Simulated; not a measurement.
# The cost of calculations on ZnBSnH3O

ZnBSnH3O has 7 atoms, and is taken here as neutral and with spin multiplicity 1. A run at the CCSD(T)/def2-SVP level (100 basis functions) took 18 s, on 2 threads of an Arm Neoverse V1. Every run below took under a minute.

Neighbour distances include: Zn–Sn 2.68 Å, Zn–O 1.97 Å, B–O 1.29 Å, Sn–H 1.80 Å. Single points, run with an electronic-structure code. Settings: core potential. Each run used 2 threads of an Arm Neoverse V1.

| Method | Basis | Energy (hartree) | Correlation energy (hartree) | HOMO–LUMO gap (eV) | Dipole (D) | Wall time | Notes |
| --- | --- | --- | --- | --- | --- | --- | --- |
| PBE0 | def2-TZVPD (211 functions) | −2095.28619 | – | 3.85 | 2.02 | 11 s | also forces |
| MP2 | def2-TZVPP (218 functions) | −2094.00477 | −1.49016 | – | – | 9.3 s | 11 frozen orbitals |
| CCSD(T) | def2-SVP (100 functions) | −2092.91807 | −0.77390 | – | – | 18 s | 11 frozen orbitals |

No ratio to PBE0/def2-TZVPD is drawn for MP2/def2-TZVPP or CCSD(T)/def2-SVP, since the runs differ in settings.

The CCSD(T)/def2-SVP run was launched with `dft run input.yaml --threads 2 --pin off --max-ram 4350MiB --events-out events.jsonl --progress --plain --runs-dir runs`.

Times are wall-clock times, each measured once on a host shared with other jobs, which makes it rough. The program was a development build of December 2026, and later builds may differ in speed. Unless noted, its times include a search for a lower state from other starts. Results belong to these settings; their convergence is not shown here.
